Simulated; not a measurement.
# The cost of calculations on CH4BNS

CH4BNS has 8 atoms, and is taken here as neutral and with spin multiplicity 1. A run at the CCSD(T)/def2-TZVPP level (191 basis functions) finished in 40 s, on 2 threads of an Arm Neoverse V2. Every run below took under a minute.

Neighbour distances include: B–S 1.76 Å, C–N 1.15 Å, B–C 1.53 Å, S–H 1.35 Å. No bond of normal length joins CH2BNS and H2, which come within 3.19 Å. Single points, computed with an electronic-structure code. Settings: def2-TZVPP (191 functions). Each one ran with 2 threads of an Arm Neoverse V2.

| Method | Energy (hartree) | Correlation energy (hartree) | HOMO–LUMO gap (eV) | Wall time | Notes |
| --- | --- | --- | --- | --- | --- |
| PBE-D4 | −518.01871 | – | – | 1.6 s |  |
| r²SCAN-D4 | −518.24686 | – | – | 3.4 s |  |
| B3LYP-D4 | −518.38560 | – | – | 2.3 s |  |
| PBE0-D4 | −518.05666 | – | 6.36 | 2.1 s |  |
| ωB97M-V | −518.27356 | – | – | 6.5 s |  |
| CCSD(T) | −517.61778 | −0.70586 | – | 40 s | 8 frozen orbitals |

On like hardware and at like settings, r²SCAN-D4 took about 2.1 times as long as PBE-D4, ωB97M-V about 4.1 times and CCSD(T) about 25 times.

The CCSD(T) run was launched with `dft run in.yaml --threads 2 --pin off --events-out ev --progress --plain --max-ram 4352MiB`.

Times are wall-clock times, each measured once on a host shared with other jobs, which makes it rough. The program was a development build of December 2026, and later builds may differ in speed. Unless noted, its times include a search for a lower state from other starts. Results belong to these settings; their convergence is not shown here.
